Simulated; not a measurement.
# What HF and r²SCAN cost for CH6BNaOSi

CH6BNaOSi has 11 atoms, and is taken here as neutral and with spin multiplicity 1. A run at the r²SCAN-D4/def2-SVP level (105 basis functions) took 2.5 s, on 2 threads of an Arm Neoverse V1. Every run below took under ten seconds.

Neighbour distances include: Na–Si 3.04 Å, Si–O 1.69 Å, Si–C 1.83 Å, Na–O 2.60 Å. Single points, computed with an electronic-structure code. Each one ran with 2 threads of an Arm Neoverse V1.
- r²SCAN-D4 (def2-SVP, 105 functions; no search from other starts): 2.5 s; energy −593.23570 hartree
- HF (STO-3G, 39 functions): 0.18 s; energy −584.62136 hartree

No ratio is drawn from the two times, since the runs differ in settings.

The r²SCAN-D4/def2-SVP run was launched with `dft run input.yaml --threads 2 --pin off --max-ram 4350MiB --events-out events.jsonl --progress --plain --runs-dir runs`.

Times are wall-clock times, each measured once on a shared host, where other jobs can slow it. The program was a development build of December 2026, and later builds may differ in speed. Unless noted, its times include a search for a lower state from other starts. Results belong to these settings; their convergence is not shown here.
